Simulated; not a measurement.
# C6H20In2N2: results and run times by method

C6H20In2N2 has 30 atoms, and is taken here with a charge of +1 and with spin multiplicity 2. A run at the PBE0-D4/def2-TZVP level (468 basis functions) finished in 18 s, on one NVIDIA H100 GPU and 2 threads of an AMD EPYC 7R13 (Zen 3). Every run below took under a minute.

Neighbour distances include: In–In 3.34 Å, In–N 2.27 Å, In–C 2.18 to 2.19 Å, C–N 1.47 Å. Single points, computed with an electronic-structure code. Settings: def2-TZVP (468 functions); unrestricted; no search from other starts; density fitting; core potential. Hardware for each run: one NVIDIA H100 GPU and 2 threads of an AMD EPYC 7R13 (Zen 3).

| Method | Energy (hartree) | Wall time | Notes |
| --- | --- | --- | --- |
| LDA | −726.50648 | 19 s | started from an earlier run |
| PBE-D4 | −729.89587 | 18 s | started from an earlier run |
| PBE0-D4 | −729.92810 | 18 s |  |

No ratio to PBE-D4 is drawn for PBE0-D4, since the runs differ in settings. A busy host probably lengthened the runs of LDA, PBE-D4 and PBE0-D4.

The PBE0-D4 run was launched with `dft run in.yaml --threads 2 --pin off --events-out ev --progress --plain --max-ram 32768MiB --backend cuda --devices 0, --max-vram 18GiB`.

Times are wall-clock times, each measured once on a shared host, where other jobs can slow it. Other jobs may have used the GPU too. The program was a development build of December 2026, and later builds may differ in speed. The results hold for the settings shown, and need not be converged.
